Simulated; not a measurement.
# The cost of calculations on C2H8NSb

C2H8NSb has 12 atoms, and is taken here with a charge of +1 and with spin multiplicity 2. A run at the r²SCAN0/def2-TZVPD level (239 basis functions) finished in 19 s, on 4 threads of an Arm Neoverse V2.

Neighbour distances include: Sb–N 2.03 Å, C–Sb 2.15 Å, C–N 1.45 Å, Sb–H 1.73 Å. Single point with forces, run with an electronic-structure code. Settings: def2-TZVPD (239 functions); unrestricted; density fitting; core potential. r²SCAN0 took 19 s on 4 threads of an Arm Neoverse V2. Result: energy −375.72137 hartree.

Another geometry was used too. Neighbour distances include: Sb–N 1.20 Å, C–Sb 2.43 to 2.60 Å, C–N 1.49 Å, Sb–H 1.85 to 1.94 Å. No bond of normal length joins C2H7NSb and H, which come within 1.44 Å. The geometry need not be a minimum. Single point with forces, computed with an electronic-structure code. Settings: def2-mTZVPP (138 functions); unrestricted; core potential. BHLYP took 5.5 s on 4 threads of an Arm Neoverse V2. Result: energy −374.06481 hartree.

The r²SCAN0/def2-TZVPD run was launched with `dft run in.yaml --threads 4 --pin off --events-out ev --progress --plain --max-ram 10444MiB`.

Times are wall-clock times, each measured once on a host shared with other jobs, which makes it rough. The program was a development build of December 2026, and later builds may differ in speed. Unless noted, its times include a search for a lower state from other starts. The results hold for the settings shown, and need not be converged.
